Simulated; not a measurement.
# Timings for CuAl6: PBE, PBE0 and more

CuAl6 has 7 atoms, and is taken here with a charge of +1 and with spin multiplicity 1. A run at the PBE0-D4/def2-TZVP level (267 basis functions) needed 10 s, on 4 threads of an Arm Neoverse V2.

Neighbour distances: Cu–Al 2.45 to 2.46 Å, Al–Al 2.54 to 2.91 Å. Single points, computed with an electronic-structure code. Settings: def2-TZVP (267 functions); no search from other starts. Each one ran with 4 threads of an Arm Neoverse V2.
- PBE-D4 (started from an earlier run): 5.5 s; energy −3093.94173 hartree, HOMO–LUMO gap 0.01 eV
- CAM-B3LYP-D4 (started from an earlier run): 18 s; energy −3095.00330 hartree, HOMO–LUMO gap 3.16 eV
- PBE0-D4: 10 s; energy −3094.03131 hartree, HOMO–LUMO gap 1.31 eV

No ratio to PBE-D4 is drawn for CAM-B3LYP-D4 or PBE0-D4, because of different settings or a start from an earlier run.

The PBE0-D4 run was launched with `dft run in.yaml --threads 4 --pin off --events-out ev --progress --plain --max-ram 4787MiB`.

Each time is the wall time of a single run on a host shared with other jobs, which makes it rough. The times of the program are those of a development build of December 2026. The results hold for the settings shown, and need not be converged.
